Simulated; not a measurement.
# What PBEsol and HSE06 cost for ScAl3N4

The system is a periodic cell of composition ScAl3N4. A run at the HSE06 level (96 atoms, 1×1×1 k mesh) took 5.0 min, on 7 threads of an Arm Neoverse V2.

Cell: 96 atoms, space group P1, edges of 9.654, 11.223 and 9.968 Å, angles of 90°, 11.25 Å³ per atom. Single point with forces, populations and analysis of states, run with an electronic-structure code. Settings: plane waves to 420 eV with PAW; a 1×1×1 k mesh; no spin polarisation. HSE06 took 5.0 min on 7 threads of an Arm Neoverse V2. Result: gap 4.78 eV, largest force 0.302 eV/Å.

Starting cell: 96 atoms, space group P1, edges of 9.775, 11.287 and 9.702 Å, angles of 90°, 11.15 Å³ per atom. Relaxation of the atoms and part of the cell, run with an electronic-structure code. Further output: populations. Settings: plane waves to 420 eV with PAW; a 1×1×1 shifted k mesh; no spin polarisation. PBEsol took 56 s on 7 threads of an Arm Neoverse V2. Result: relaxed volume 11.25 Å³/atom, gap 4.05 eV.

Times are wall-clock times, each measured once on a host shared with other jobs, which makes it rough. The program was a development build of December 2026, and later builds may differ in speed. Gaps are read on the k mesh, which can miss the band edges. The results hold for the settings shown, and need not be converged.
